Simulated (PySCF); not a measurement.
# C3H9FGaO3: results and run times by method

C3H9FGaO3 (SMILES C[O][Ga-]([F])([O]C)[O]C) has 17 atoms, and is taken here with a charge of −1 and with spin multiplicity 1. A run at the PBE0-D3(BJ)/6-31G* level (148 basis functions) needed 4.9 s in PySCF, on 1 thread of an AMD EPYC 9R45 (Zen 5). Every run below took under a minute.

Neighbour distances: Ga–F 1.83 Å, Ga–O 1.84 Å, C–O 1.38 Å, C–H 1.11 Å. Single points, computed with PySCF 2.14.0 (with in-house routines). Settings: density fitting. Each run used 1 thread of an AMD EPYC 9R45 (Zen 5).

| Method | Basis | Energy (hartree) | HOMO–LUMO gap (eV) | Wall time |
| --- | --- | --- | --- | --- |
| PBE0-D3(BJ) | 6-31G* (148 functions) | −2369.23822 | 7.91 | 4.9 s |
| ωB97X-D3(BJ) | ma-def2-SVP (207 functions) | −2369.79462 | 9.71 | 9.9 s |

No cost ratio is given, since the runs differ in settings.

Times are wall-clock times, each measured once on a host shared with other jobs, which makes it rough. Results belong to these settings; their convergence is not shown here.
